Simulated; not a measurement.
# C2H5AlBrF: results and run times by method

C2H5AlBrF (SMILES [CH3][Al-]1([F])[CH2][Br+]1) has 10 atoms, and is taken here as neutral and with spin multiplicity 3, which need not be its ground state. A run at the PBE0/def2-TZVPD level (259 basis functions) needed 20 s, on 2 threads of an Intel Xeon 6975P-C (Granite Rapids). Every run below took under a minute.

Neighbour distances include: Al–Br 2.69 Å, C–Br 2.01 Å, Al–F 1.67 Å, Al–C 1.94 to 1.96 Å. Single point, computed with an electronic-structure code. Settings: def2-TZVPD (259 functions); unrestricted. PBE0 took 20 s on 2 threads of an Intel Xeon 6975P-C (Granite Rapids). Result: energy −2995.05589 hartree.

Another geometry was used too. Neighbour distances include: Al–Br 2.57 Å, C–Br 2.02 Å, Al–F 1.65 Å, Al–C 1.97 to 2.01 Å. Single point, run with an electronic-structure code. Settings: def2-SVP (117 functions); unrestricted; no search from other starts. r²SCAN-D4 took 2.4 s on 2 threads of an Intel Xeon 6975P-C (Granite Rapids). Result: energy −2994.92031 hartree.

The PBE0/def2-TZVPD run was launched with `dft run input.yaml --threads 2 --pin off --max-ram 5220MiB --events-out events.jsonl --progress --plain --runs-dir runs`.

Each time is the wall time of a single run on a host shared with other jobs, which makes it rough. The times of the program are those of a development build of December 2026. Unless noted, its times include a search for a lower state from other starts. The results hold for the settings shown, and need not be converged.
